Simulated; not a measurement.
# How long does r²SCAN take for BSiH3?

BSiH3 has 5 atoms, and is taken here as neutral and with spin multiplicity 1. A run at the r²SCAN-D4/def2-SVP level (47 basis functions) finished in 1.3 s, on 1 thread of an Intel Xeon Platinum 8259CL (Cascade Lake). Every run below took under ten seconds.

Neighbour distances: B–Si 1.97 Å, B–H 1.21 Å. Single points, run with an electronic-structure code. Hardware for each run: 1 thread of an Intel Xeon Platinum 8259CL (Cascade Lake).

| Method | Basis | Energy (hartree) | HOMO–LUMO gap (eV) | Wall time | Notes |
| --- | --- | --- | --- | --- | --- |
| r²SCAN-D4 | def2-SVP (47 functions) | −315.85951 | 1.70 | 1.3 s | no search from other starts |
| HF | STO-3G (17 functions) | −311.59957 | – | 0.16 s |  |

No ratio is drawn from the two times, since the runs differ in settings.

The r²SCAN-D4/def2-SVP run was launched with `dft run input.yaml --threads 1 --pin off --max-ram 2610MiB --events-out events.jsonl --progress --plain --runs-dir runs`.

Each time is the wall time of a single run on a host shared with other jobs, which makes it rough. The program was a development build of December 2026, and later builds may differ in speed. Unless noted, its times include a search for a lower state from other starts. The results hold for the settings shown, and need not be converged.
